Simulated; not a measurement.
# How long does PBE0 take for C4H5F3Ge?

C4H5F3Ge (SMILES FC(F)(F)CC#[C][GeH3]) has 13 atoms, and is taken here as neutral and with spin multiplicity 3, which need not be its ground state. A run at the PBE0/def2-SVPD level (227 basis functions) needed 2.2 min, on 2 threads of an Arm Neoverse V1.

Neighbour distances include: Ge–C 1.90 Å, C–F 1.34 Å, C–C 1.22 to 1.52 Å, Ge–H 1.53 Å. Single point, run with an electronic-structure code. Settings: def2-SVPD (227 functions); unrestricted. PBE0 took 2.2 min on 2 threads of an Arm Neoverse V1. Result: energy −2530.41996 hartree.

Another geometry was used too. Neighbour distances include: Ge–C 1.89 Å, C–F 1.34 to 1.35 Å, C–C 1.20 to 1.52 Å, Ge–H 1.49 Å. Single point, computed with an electronic-structure code. Settings: def2-SVP (155 functions); unrestricted; no search from other starts. r²SCAN-D4 took 19 s on 2 threads of an Arm Neoverse V1. Result: energy −2530.89268 hartree.

The PBE0/def2-SVPD run was launched with `dft run input.yaml --threads 2 --pin off --max-ram 5220MiB --events-out events.jsonl --progress --plain --runs-dir runs`.

Each time is the wall time of a single run on a shared host, where other jobs can slow it. The program was a development build of December 2026, and later builds may differ in speed. Unless noted, its times include a search for a lower state from other starts. Results belong to these settings; their convergence is not shown here.
